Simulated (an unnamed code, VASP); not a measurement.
# YVO3 at 2 levels of theory: results, times and hardware

The system is a crystal of composition YVO3. A run at the HSE06 level (5 atoms, 5×5×5 k mesh) needed 72 min in VASP, with 4 MPI ranks on an Intel Xeon Platinum 8375C (Ice Lake).

Cell: 5 atoms, space group Pm-3m, edges of 3.824 Å, angles of 90°, 11.19 Å³ per atom. Single point with populations, run with VASP 6.6.1. Settings: plane waves to 520 eV with PAW (O, V_sv, Y_sv); a 5×5×5 k mesh; spin-polarised. HSE06 took 72 min with 4 MPI ranks on an Intel Xeon Platinum 8375C (Ice Lake). Result: no gap, pressure −8.5 GPa, net moment 0.19 μB.

The time of HSE06 includes a first step with PBE, which took 16 s.

Starting cell: 5 atoms, space group Pm-3m, edges of 3.795 Å, angles of 90°, 10.93 Å³ per atom. Relaxation of cell and atoms, computed with the unnamed code. Further output: populations. Settings: plane waves to 420 eV with PAW; a 10×10×10 k mesh; spin-polarised; PBE. Result: relaxed volume 11.12 Å³/atom, no gap, net moment 0.79 μB.

Each step of the HSE06 run was launched with `mpirun -np 4 vasp_std > vasp.out`.

Times are wall-clock times, each measured once on a shared host, where other jobs can slow it. The unnamed code was a development build of December 2026. Results belong to these settings; their convergence is not shown here.
